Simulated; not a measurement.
# The cost of calculations on ZrH3Se3Cl

ZrH3Se3Cl has 8 atoms, and is taken here with a charge of −1 and with spin multiplicity 2. A run at the B2PLYP/def2-mTZVP level (172 basis functions) needed 20 s, on 4 threads of an Intel Xeon 6975P-C (Granite Rapids).

Neighbour distances: Zr–Se 2.55 to 2.56 Å, Zr–Cl 2.33 Å, Se–H 1.48 Å. Single point, run with an electronic-structure code. Settings: def2-SVPD (208 functions); unrestricted; no search from other starts; core potential. PBE0 took 32 s on 2 threads of an Arm Neoverse V1. Result: energy −7711.96087 hartree.

Another geometry was used too. Neighbour distances: Zr–Se 2.55 to 2.58 Å, Zr–Cl 2.33 Å, Se–H 1.52 to 1.55 Å. The geometry need not be a minimum. Single point, run with an electronic-structure code. Settings: def2-mTZVP (172 functions); unrestricted; core potential. B2PLYP (32 frozen orbitals) took 20 s on 4 threads of an Intel Xeon 6975P-C (Granite Rapids). Result: energy −7712.51588 hartree.

The B2PLYP/def2-mTZVP run was launched with `dft run in.yaml --threads 4 --pin off --events-out ev --progress --plain --max-ram 11315MiB`.

Each time is the wall time of a single run on a host shared with other jobs, which makes it rough. The program was a development build of December 2026, and later builds may differ in speed. Unless noted, its times include a search for a lower state from other starts. Results belong to these settings; their convergence is not shown here.
